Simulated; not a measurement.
# C2H8BSi: results and run times by method

C2H8BSi has 12 atoms, and is taken here with a charge of +1 and with spin multiplicity 1. A run at the CCSD(T)/def2-SVP level (100 basis functions) needed 4.8 s, on 2 threads of an Arm Neoverse V2.

Neighbour distances include: Si–C 1.84 Å, B–Si 2.21 Å, B–C 1.54 Å, Si–H 1.48 Å. Single points, computed with an electronic-structure code. Each run used 2 threads of an Arm Neoverse V2.
- MP2 (def2-TZVPP, 247 functions; 8 frozen orbitals): 4.2 s; energy −394.33823 hartree, correlation energy −0.55504 hartree
- CCSD(T) (def2-SVP, 100 functions; 8 frozen orbitals): 4.8 s; energy −394.09201 hartree, correlation energy −0.52793 hartree

No cost ratio is given, since the runs differ in settings.

The CCSD(T)/def2-SVP run was launched with `dft run input.yaml --threads 2 --pin off --max-ram 4350MiB --events-out events.jsonl --progress --plain --runs-dir runs`.

Times are wall-clock times, each measured once on a host shared with other jobs, which makes it rough. The times of the program are those of a development build of December 2026. Unless noted, its times include a search for a lower state from other starts. Results belong to these settings; their convergence is not shown here.
